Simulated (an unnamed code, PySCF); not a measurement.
# How long does CCSD(T) take for C4H11Al?

C4H11Al (SMILES C[CH2][Al]([CH3])[CH3]) has 16 atoms, and is taken here as neutral and with spin multiplicity 1. A run at the CCSD(T)/def2-TZVPP level (320 basis functions) took 17 min in the unnamed code, on 4 threads of an Arm Neoverse V1.

Neighbour distances: Al–C 1.96 to 1.97 Å, C–C 1.53 Å, C–H 1.09 to 1.10 Å. Single points, computed with the unnamed code. Each run used 4 threads of an Arm Neoverse V1.

| Method | Basis | Energy (hartree) | Correlation energy (hartree) | HOMO–LUMO gap (eV) | Dipole (D) | Wall time | Notes |
| --- | --- | --- | --- | --- | --- | --- | --- |
| LDA | def2-TZVPP (320 functions) | −398.96110 | – | 4.55 | – | 1.8 s |  |
| BLYP-D4 | def2-TZVPP (320 functions) | −401.47837 | – | 4.67 | – | 3.1 s |  |
| B97M-V | def2-TZVPP (320 functions) | −401.50539 | – | 5.18 | – | 13 s |  |
| r²SCAN-D4 | def2-TZVPP (320 functions) | −401.42920 | – | 5.28 | 0.10 | 6.5 s | also forces |
| HSE06-D4 | def2-TZVPP (320 functions) | −401.23156 | – | 5.94 | – | 4.6 s |  |
| PBE0-D4 | def2-TZVPP (320 functions) | −401.24889 | – | 6.71 | – | 4.3 s |  |
| ωB97X-V | def2-TZVPP (320 functions) | −401.47243 | – | 10.94 | – | 11 s |  |
| B2PLYP | def2-TZVPP (320 functions) | −401.28061 | – | – | – | 8.0 s | 9 frozen orbitals |
| MP2 | def2-QZVPP (628 functions) | −400.73407 | −0.84789 | – | – | 43 s | 9 frozen orbitals |
| RPA@PBE | def2-TZVPP (320 functions) | −401.20740 | −1.38369 | – | – | 8.5 s | 9 frozen orbitals |
| CCSD(T) | def2-TZVPP (320 functions) | −400.76288 | −0.89153 | – | – | 17 min | 9 frozen orbitals |

On like hardware and at like settings, B2PLYP/def2-TZVPP took about 4.4 times as long as LDA/def2-TZVPP, RPA@PBE/def2-TZVPP about 4.7 times and CCSD(T)/def2-TZVPP about 570 times. No ratio to LDA/def2-TZVPP is drawn for r²SCAN-D4/def2-TZVPP or MP2/def2-QZVPP, since the runs differ in settings.

Neighbour distances: Al–C 1.96 to 1.97 Å, C–C 1.53 Å, C–H 1.09 to 1.10 Å. Single points, run with PySCF 2.14.0. Settings: density fitting. Each one ran with 2 threads of an Intel Xeon 6975P-C (Granite Rapids).

| Method | Basis | Energy (hartree) | Correlation energy (hartree) | HOMO–LUMO gap (eV) | Dipole (D) | Notes |
| --- | --- | --- | --- | --- | --- | --- |
| PBE-D4 | def2-TZVPP (320 functions) | −401.19228 | – | 4.68 | 0.09 |  |
| r²SCAN-D4 | def2-TZVPP (320 functions) | −401.42937 | – | 5.28 | 0.10 |  |
| PBE0-D4 | def2-TZVPP (320 functions) | −401.24903 | – | 6.72 | 0.09 |  |
| PBE-QIDH | def2-TZVPP (320 functions) | −401.13187 | – | – | – | 9 frozen orbitals |
| MP2 | def2-TZVPP (320 functions) | −400.66866 | −0.79731 | – | – | 9 frozen orbitals |
| CCSD(T) | def2-TZVP (227 functions) | −400.73146 | −0.86409 | – | – | 9 frozen orbitals |

The CCSD(T)/def2-TZVPP run was launched with `dft run in.yaml --threads 4 --pin off --events-out ev --progress --plain --max-ram 10444MiB`.

Each time is the wall time of a single run on a host shared with other jobs, which makes it rough. The times of the unnamed code are those of a development build of December 2026. Unless noted, its times include a search for a lower state from other starts. The results hold for the settings shown, and need not be converged.
